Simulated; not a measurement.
# How long does r²SCAN take for CH2F2Si2?

CH2F2Si2 (SMILES C=[Si]=[Si](F)F) has 7 atoms, and is taken here as neutral and with spin multiplicity 1. A run at the r²SCAN-D4/def2-SVP level (88 basis functions) finished in 1.1 s, on 1 thread of an AMD EPYC 9R45 (Zen 5). Every run below took under ten seconds.

Neighbour distances: Si–Si 2.28 Å, Si–F 1.64 to 1.65 Å, Si–C 1.76 Å, C–H 1.08 Å. Single points, computed with an electronic-structure code. Each run used 1 thread of an AMD EPYC 9R45 (Zen 5).
- r²SCAN-D4 (def2-SVP, 88 functions; no search from other starts): 1.1 s; energy −817.40967 hartree, HOMO–LUMO gap 0.73 eV
- HF (STO-3G, 35 functions): 0.14 s; energy −805.68859 hartree

No cost ratio is given, since the runs differ in settings.

The r²SCAN-D4/def2-SVP run was launched with `dft run input.yaml --threads 1 --pin off --max-ram 2610MiB --events-out events.jsonl --progress --plain --runs-dir runs`.

Times are wall-clock times, each measured once on a shared host, where other jobs can slow it. The times of the program are those of a development build of December 2026. Unless noted, its times include a search for a lower state from other starts. The results hold for the settings shown, and need not be converged.
